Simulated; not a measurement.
# Si22H28: results and run times by method

Si22H28 has 50 atoms, and is taken here with a charge of −1 and with spin multiplicity 2. A run at the B2PLYP/def2-SVP level (536 basis functions) took 49 s, on one NVIDIA H100 GPU and 2 threads of an AMD EPYC 7R13 (Zen 3), building on an earlier run.

Neighbour distances: Si–Si 2.35 to 2.36 Å, Si–H 1.51 Å. Single points, run with an electronic-structure code. Settings: def2-SVP (536 functions); unrestricted; no search from other starts; density fitting. Hardware for each run: one NVIDIA H100 GPU and 2 threads of an AMD EPYC 7R13 (Zen 3).

| Method | Energy (hartree) | Wall time | Notes |
| --- | --- | --- | --- |
| PBE-D4 | −6380.84631 | 16 s | started from an earlier run |
| PBE0-D4 | −6381.49101 | 42 s |  |
| B2PLYP | −6381.09279 | 49 s | 110 frozen orbitals; started from an earlier run |

No ratio to PBE-D4 is drawn for PBE0-D4 or B2PLYP, because of different settings or a start from an earlier run. The highest filled level lies above zero in at least one run, where the extra charge is then held only by the finite basis.

The B2PLYP run was launched with `dft run in.yaml --threads 2 --pin off --events-out ev --progress --plain --max-ram 32768MiB --backend cuda --devices 0, --max-vram 18GiB`.

Times are wall-clock times, each measured once on a shared host, where other jobs can slow it. Other jobs may have used the GPU too. The times of the program are those of a development build of December 2026. The results hold for the settings shown, and need not be converged.
